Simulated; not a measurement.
# What r²SCAN and PBE0 cost for CH3HfNO4

CH3HfNO4 has 10 atoms, and is taken here as neutral and with spin multiplicity 1. A geometry optimisation at the PBE0-D4/def2-TZVP level (244 basis functions) finished in 60 s, on 4 threads of an Arm Neoverse V1. Every run below took under five minutes.

Neighbour distances at the start include: Hf–O 1.87 Å, Hf–N 2.04 Å, C–O 1.16 Å, C–N 1.19 Å. Geometry optimisation, run with an electronic-structure code. Settings: def2-TZVP (244 functions); core potential. PBE0-D4 took 60 s on 4 threads of an Arm Neoverse V1. Result: energy −443.59589 hartree, dipole 4.64 D.

Neighbour distances include: Hf–O 1.87 Å, Hf–N 2.04 Å, C–O 1.16 Å, C–N 1.19 Å. Single point, run with an electronic-structure code. Settings: def2-SVP (131 functions); no search from other starts; core potential. r²SCAN-D4 took 3.3 s on 2 threads of an Arm Neoverse V2. Result: energy −443.34575 hartree, HOMO–LUMO gap 6.42 eV.

The PBE0-D4/def2-TZVP run was launched with `dft run in.yaml --threads 4 --pin off --events-out ev --progress --plain --max-ram 11315MiB`.

Times are wall-clock times, each measured once on a shared host, where other jobs can slow it. The times of the program are those of a development build of December 2026. Unless noted, its times include a search for a lower state from other starts. Results belong to these settings; their convergence is not shown here.
